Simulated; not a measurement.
# The cost of calculations on CH3STe

CH3STe (SMILES C[S+]=[Te]) has 6 atoms, and is taken here with a charge of +1 and with spin multiplicity 1. A run at the CCSD(T)/def2-TZVPP level (165 basis functions) took 38 s, on 2 threads of an Arm Neoverse V2.

Neighbour distances: Te–S 2.26 Å, C–S 1.80 Å, C–H 1.10 Å. Single points, run with an electronic-structure code. Settings: core potential. Each run used 2 threads of an Arm Neoverse V2.

| Method | Basis | Energy (hartree) | Correlation energy (hartree) | HOMO–LUMO gap (eV) | Wall time | Notes |
| --- | --- | --- | --- | --- | --- | --- |
| PBE0 | def2-TZVPD (169 functions) | −705.67807 | – | 2.05 | 3.6 s | also forces |
| CCSD(T) | def2-TZVPP (165 functions) | −704.71581 | −0.83015 | – | 38 s | 10 frozen orbitals |

No ratio is drawn from the two times, since the runs differ in settings.

Another geometry was used too. Neighbour distances: Te–S 2.28 Å, C–S 1.80 Å, C–H 1.09 Å. Single point, computed with an electronic-structure code. Settings: def2-SVP (73 functions); no search from other starts; core potential. r²SCAN-D4 took 0.92 s on 2 threads of an Arm Neoverse V2. Result: energy −705.70751 hartree.

The CCSD(T)/def2-TZVPP run was launched with `dft run input.yaml --threads 2 --pin off --max-ram 4350MiB --events-out events.jsonl --progress --plain --runs-dir runs`.

Each time is the wall time of a single run on a host shared with other jobs, which makes it rough. The program was a development build of December 2026, and later builds may differ in speed. Unless noted, its times include a search for a lower state from other starts. Results belong to these settings; their convergence is not shown here.
